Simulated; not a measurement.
# What PBE and PBE0 cost for Ti2SCl6

Ti2SCl6 has 9 atoms, and is taken here as neutral and with spin multiplicity 3, which need not be its ground state. A run at the PBE0-D4/def2-TZVP level (349 basis functions) took 43 s, on 4 threads of an Intel Xeon 6975P-C (Granite Rapids). Every run below took under five minutes.

Neighbour distances: Ti–Ti 3.52 Å, Ti–Cl 2.16 to 2.17 Å, Ti–S 2.26 Å. Single points, computed with an electronic-structure code. Settings: unrestricted; no search from other starts. Each one ran with 4 threads of an Intel Xeon 6975P-C (Granite Rapids).

| Method | Basis | Energy (hartree) | Dipole (D) | Wall time | Notes |
| --- | --- | --- | --- | --- | --- |
| PBE-D4 | def2-TZVP (349 functions) | −4857.16046 | – | 23 s | started from an earlier run |
| r²SCAN-D4 | def2-TZVP (349 functions) | −4858.61342 | – | 51 s | started from an earlier run |
| HSE06 | aug-cc-pVDZ (307 functions) | −4857.30236 | 1.47 | 96 s | also forces |
| PBE0-D4 | def2-TZVP (349 functions) | −4857.39861 | – | 43 s |  |

No ratio to PBE-D4/def2-TZVP is drawn for r²SCAN-D4/def2-TZVP, HSE06/aug-cc-pVDZ or PBE0-D4/def2-TZVP, because of different settings or a start from an earlier run.

The PBE0-D4/def2-TZVP run was launched with `dft run in.yaml --threads 4 --pin off --events-out ev --progress --plain --max-ram 8704MiB`.

Each time is the wall time of a single run on a shared host, where other jobs can slow it. The program was a development build of December 2026, and later builds may differ in speed. The results hold for the settings shown, and need not be converged.
